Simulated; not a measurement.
# How long does CCSD(T) take for C2H7AlCl2O?

C2H7AlCl2O (SMILES CC[OH+][AlH-]([Cl])[Cl]) has 13 atoms, and is taken here as neutral and with spin multiplicity 1. A run at the CCSD(T)/def2-SVP level (131 basis functions) took 8.1 s, on 2 threads of an Intel Xeon 6975P-C (Granite Rapids). Every run below took under ten seconds.

Neighbour distances include: Al–Cl 2.14 Å, Al–O 1.95 Å, C–O 1.44 Å, C–C 1.51 Å. Single points, run with an electronic-structure code. Each one ran with 2 threads of an Intel Xeon 6975P-C (Granite Rapids).
- MP2 (def2-TZVPP, 317 functions; 18 frozen orbitals): 7.8 s; energy −1316.92757 hartree, correlation energy −1.05706 hartree
- CCSD(T) (def2-SVP, 131 functions; 18 frozen orbitals): 8.1 s; energy −1316.19158 hartree, correlation energy −0.89555 hartree

No ratio is drawn from the two times, since the runs differ in settings.

Another geometry was used too. Neighbour distances include: Al–Cl 2.05 to 2.06 Å, Al–O 1.94 Å, C–O 1.43 Å, C–C 1.52 Å. Single point, run with an electronic-structure code. Settings: def2-SVP (131 functions); no search from other starts. r²SCAN-D4 took 1.6 s on 2 threads of an Intel Xeon 6975P-C (Granite Rapids). Result: energy −1317.99343 hartree, HOMO–LUMO gap 6.85 eV.

The CCSD(T)/def2-SVP run was launched with `dft run input.yaml --threads 2 --pin off --max-ram 6090MiB --events-out events.jsonl --progress --plain --runs-dir runs`.

Times are wall-clock times, each measured once on a shared host, where other jobs can slow it. The program was a development build of December 2026, and later builds may differ in speed. Unless noted, its times include a search for a lower state from other starts. The results hold for the settings shown, and need not be converged.
